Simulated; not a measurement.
# Hf33O64: results and run times by method

The system is a supercell of composition Hf33O64 with a charge of +4 per cell. A run at the HSE06 level (97 atoms, 1×1×1 shifted k mesh) finished in 53 s, on one NVIDIA GB200 GPU and 8 threads of an Arm Neoverse V2.

Cell: 97 atoms, edges of 10.192, 10.353 and 10.541 Å, angles of 90°, 99.6° and 90°, 11.31 Å³ per atom. Single point with forces, populations and analysis of states, computed with an electronic-structure code. Settings: plane waves to 420 eV with PAW; a 1×1×1 shifted k mesh; no spin polarisation; symmetry off. HSE06 took 53 s on one NVIDIA GB200 GPU and 8 threads of an Arm Neoverse V2. Result: gap 4.70 eV, largest force 0.266 eV/Å.

Starting cell: 97 atoms, edges of 10.192, 10.353 and 10.541 Å, angles of 90°, 99.6° and 90°, 11.31 Å³ per atom. Its atoms' positions may differ from those above. Relaxation of the atoms, computed with an electronic-structure code. Further output: populations. Settings: plane waves to 420 eV with PAW; a 1×1×1 shifted k mesh; no spin polarisation; symmetry off. PBEsol took 7.5 s on one NVIDIA GB200 GPU and 8 threads of an Arm Neoverse V2. Result: gap 3.17 eV.

The HSE06 run was launched with `dft run in.yaml --threads 8 --pin off --max-ram 118750MiB --runs-dir r --events-out ev --progress --plain --backend cuda --devices 0, --max-vram 170GiB`.

Times are wall-clock times, each measured once on a shared host, where other jobs can slow it. Other jobs may have used the GPU too. The times of the program are those of a development build of December 2026. Gaps lie between the cell's highest filled and lowest empty level on the k mesh. Results belong to these settings; their convergence is not shown here.
